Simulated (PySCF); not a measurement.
# Timings for C5H9FGe: KT3 and PBE0

C5H9FGe (SMILES [CH3][GeH]1[CH2]C=C(F)[CH2]1) has 16 atoms, and is taken here as neutral and with spin multiplicity 1. A TDDFT calculation at the PBE0/def2-SVPD level (233 basis functions) finished in 2.2 min in PySCF, on 1 thread of an Intel Xeon at 2.5 GHz. Every run below took under five minutes.

Neighbour distances include: Ge–C 1.98 to 2.00 Å, C–F 1.36 Å, C–C 1.32 to 1.50 Å, Ge–H 1.52 Å. TDDFT calculations with polarisability, computed with PySCF 2.14.0 (with in-house routines). Settings: density fitting. Each one ran with 1 thread of an Intel Xeon at 2.5 GHz.
- KT3 (STO-3G, 57 functions; 1 singlet; Tamm–Dancoff): 26 s; lowest singlet excitation 7.03 eV, HOMO–LUMO gap 6.03 eV
- PBE0 (def2-SVPD, 233 functions; 6 singlets and 2 triplets; also fields on a grid): 2.2 min; lowest singlet excitation 6.44 eV, HOMO–LUMO gap 7.47 eV

No cost ratio is given, since the runs differ in settings.

Times are wall-clock times, each measured once on a shared host, where other jobs can slow it. The results hold for the settings shown, and need not be converged.
